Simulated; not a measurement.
# Timings for GaSiPNH7: BLYP, CCSD(T) and more

GaSiPNH7 (SMILES [SiH3]P[NH][GaH2]) has 11 atoms, and is taken here as neutral and with spin multiplicity 1. A run at the CCSD(T)/def2-TZVPP level (261 basis functions) needed 3.5 min, on 4 threads of an Arm Neoverse V1. Every run below took under five minutes.

Neighbour distances include: Ga–N 1.84 Å, Si–P 2.26 Å, P–N 1.72 Å, Ga–H 1.56 Å. Single points, run with an electronic-structure code. Each one ran with 4 threads of an Arm Neoverse V1.

| Method | Basis | Energy (hartree) | Correlation energy (hartree) | HOMO–LUMO gap (eV) | Dipole (D) | Wall time | Notes |
| --- | --- | --- | --- | --- | --- | --- | --- |
| BLYP-D4 | def2-TZVPP (261 functions) | −2614.76492 | – | 3.46 | – | 2.6 s |  |
| revPBE-D4 | def2-TZVPP (261 functions) | −2614.45088 | – | 3.58 | – | 2.5 s |  |
| B97M-V | def2-TZVPP (261 functions) | −2614.17346 | – | 3.87 | – | 13 s |  |
| r²SCAN-D4 | def2-TZVPP (261 functions) | −2614.61402 | – | 3.95 | 1.03 | 6.5 s | also forces |
| HSE06-D4 | def2-TZVPP (261 functions) | −2614.12479 | – | 4.57 | – | 4.8 s |  |
| PBE0-D4 | def2-TZVPP (261 functions) | −2614.14296 | – | 5.33 | – | 4.4 s |  |
| ωB97X-V | def2-TZVPP (261 functions) | −2614.41593 | – | 9.45 | – | 11 s |  |
| PBE-QIDH | def2-TZVPP (261 functions) | −2613.61897 | – | – | – | 7.5 s | 20 frozen orbitals |
| MP2 | def2-QZVPP (496 functions) | −2612.57238 | −1.01315 | – | – | 42 s | 20 frozen orbitals |
| RPA@PBE | def2-TZVPP (261 functions) | −2612.67430 | −1.25602 | – | – | 6.0 s | 20 frozen orbitals |
| CCSD(T) | def2-TZVPP (261 functions) | −2612.30468 | −0.80822 | – | – | 3.5 min | 20 frozen orbitals |

With matching settings and hardware, PBE-QIDH/def2-TZVPP took about 2.9 times as long as BLYP-D4/def2-TZVPP, RPA@PBE/def2-TZVPP about 2.3 times and CCSD(T)/def2-TZVPP about 82 times. No ratio to BLYP-D4/def2-TZVPP is drawn for r²SCAN-D4/def2-TZVPP or MP2/def2-QZVPP, since the runs differ in settings.

The CCSD(T)/def2-TZVPP run was launched with `dft run in.yaml --threads 4 --pin off --events-out ev --progress --plain --max-ram 10444MiB`.

Times are wall-clock times, each measured once on a shared host, where other jobs can slow it. The times of the program are those of a development build of December 2026. Unless noted, its times include a search for a lower state from other starts. The results hold for the settings shown, and need not be converged.
